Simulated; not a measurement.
# The cost of calculations on NOBrClF

NOBrClF (SMILES ClBr.O=NF) has 5 atoms, and is taken here as neutral and with spin multiplicity 1. A run at the CCSD(T)/def2-SVP level (92 basis functions) took 22 s, on 1 thread of an Intel Xeon at 2.5 GHz (Skylake/Cascade Lake). Every run below took under a minute.

Neighbour distances: Br–Cl 2.12 Å, N–F 1.48 Å, N–O 1.14 Å. No bond of normal length joins NOF and BrCl, which come within 2.80 Å. Single points, run with an electronic-structure code. Settings: def2-SVP (92 functions). Each one ran with 1 thread of an Intel Xeon at 2.5 GHz (Skylake/Cascade Lake).

| Method | Energy (hartree) | Correlation energy (hartree) | Wall time | Notes |
| --- | --- | --- | --- | --- |
| PBE-D4 | −3262.62479 | – | 2.9 s |  |
| PBEsol | −3259.53766 | – | 3.3 s |  |
| B97M-V | −3262.74586 | – | 11 s |  |
| HF | −3259.84346 | – | 3.6 s |  |
| B3LYP-D4 | −3263.44281 | – | 4.2 s |  |
| PBE0-D3(BJ)-ATM | −3262.71935 | – | 4.2 s |  |
| ωB97M-V | −3263.17606 | – | 17 s |  |
| B2PLYP | −3262.66764 | – | 8.1 s | 17 frozen orbitals |
| MP2 | −3260.75696 | −0.91350 | 5.1 s | 17 frozen orbitals |
| RPA@PBE | −3261.13433 | −1.35517 | 6.6 s | 17 frozen orbitals |
| CCSD(T) | −3260.80202 | −0.95856 | 22 s | 17 frozen orbitals |

On like hardware and at like settings, ωB97M-V took about 6.0 times as long as PBE-D4, B2PLYP about 2.8 times and RPA@PBE about 2.3 times. No ratio to PBE-D4 is drawn for MP2 or CCSD(T), since the runs differ in settings. MP2 gives 95 % of the correlation energy of CCSD(T).

The CCSD(T) run was launched with `dft run run.yaml --threads 1 --pin off --max-ram 2610MiB --events-out events.jsonl --progress --plain --runs-dir runs`.

Times are wall-clock times, each measured once on a shared host, where other jobs can slow it. The times of the program are those of a development build of December 2026. Unless noted, its times include a search for a lower state from other starts. The results hold for the settings shown, and need not be converged.
